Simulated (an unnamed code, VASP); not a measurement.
# How long does r²SCAN take for Ge3As2?

The system is a crystal of composition Ge3As2. A relaxation of cell and atoms at the r²SCAN level (10 atoms, 5×5×2 k mesh) took 9.7 min in the unnamed code, on 2 threads of an Arm Neoverse N1, building on an earlier run.

Starting cell: 10 atoms, space group C2/m, edges of 3.470, 6.435 and 8.545 Å, angles of 85.1°, 90° and 105.6°, 18.30 Å³ per atom. Relaxation of cell and atoms, run with the unnamed code. Further output: DOS, populations and fields on a grid. Settings: plane waves to 500 eV with PAW; a 5×5×2 k mesh; no spin polarisation; started from an earlier run. r²SCAN took 9.7 min on 2 threads of an Arm Neoverse N1. Result: relaxed volume 19.97 Å³/atom, no gap.

Starting cell: 5 atoms, space group C2/m, edges of 4.120, 4.120 and 7.060 Å, angles of 99.8°, 99.8° and 101.1°, 22.66 Å³ per atom. Relaxation of cell and atoms, run with VASP 6.6.1. Settings: plane waves to 500 eV with PAW (As, Ge_d); a 4×4×3 k mesh; no spin polarisation; PBE. Result: relaxed volume 25.07 Å³/atom, no gap.

The r²SCAN run was launched with `dft run input.yaml --threads 2 --pin off --max-ram 2560MiB --backend cpu --events-out ev --progress --plain --runs-dir out`.

Times are wall-clock times, each measured once on a host shared with other jobs, which makes it rough. The times of the unnamed code are those of a development build of December 2026. The results hold for the settings shown, and need not be converged.
